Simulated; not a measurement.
# The cost of calculations on C4H10GeO

C4H10GeO (SMILES CC(C=O)[CH2][GeH3]) has 16 atoms, and is taken here as neutral and with spin multiplicity 1. A run at the CCSD(T)/def2-SVP level (152 basis functions) took 2.0 min, on 2 threads of an Intel Xeon at 2.5 GHz (Skylake/Cascade Lake). Every run below took under five minutes.

Neighbour distances include: Ge–C 1.98 Å, C–O 1.21 Å, C–C 1.51 to 1.53 Å, Ge–H 1.53 to 1.54 Å. Single points, computed with an electronic-structure code. Each run used 2 threads of an Intel Xeon at 2.5 GHz (Skylake/Cascade Lake).
- MP2 (def2-TZVPP, 343 functions; 14 frozen orbitals): 44 s; energy −2308.77496 hartree, correlation energy −1.17889 hartree
- CCSD(T) (def2-SVP, 152 functions; 14 frozen orbitals): 2.0 min; energy −2308.14205 hartree, correlation energy −1.07081 hartree

No cost ratio is given, since the runs differ in settings.

Another geometry was used too. Neighbour distances include: Ge–C 1.99 Å, C–O 1.20 Å, C–C 1.50 to 1.53 Å, Ge–H 1.49 to 1.51 Å. Single point, run with an electronic-structure code. Settings: def2-SVP (152 functions); no search from other starts. r²SCAN-D4 took 6.3 s on 2 threads of an Intel Xeon at 2.5 GHz (Skylake/Cascade Lake). Result: energy −2310.07357 hartree, HOMO–LUMO gap 4.41 eV.

The CCSD(T)/def2-SVP run was launched with `dft run input.yaml --threads 2 --pin off --max-ram 5220MiB --events-out events.jsonl --progress --plain --runs-dir runs`.

Each time is the wall time of a single run on a host shared with other jobs, which makes it rough. The times of the program are those of a development build of December 2026. Unless noted, its times include a search for a lower state from other starts. Results belong to these settings; their convergence is not shown here.
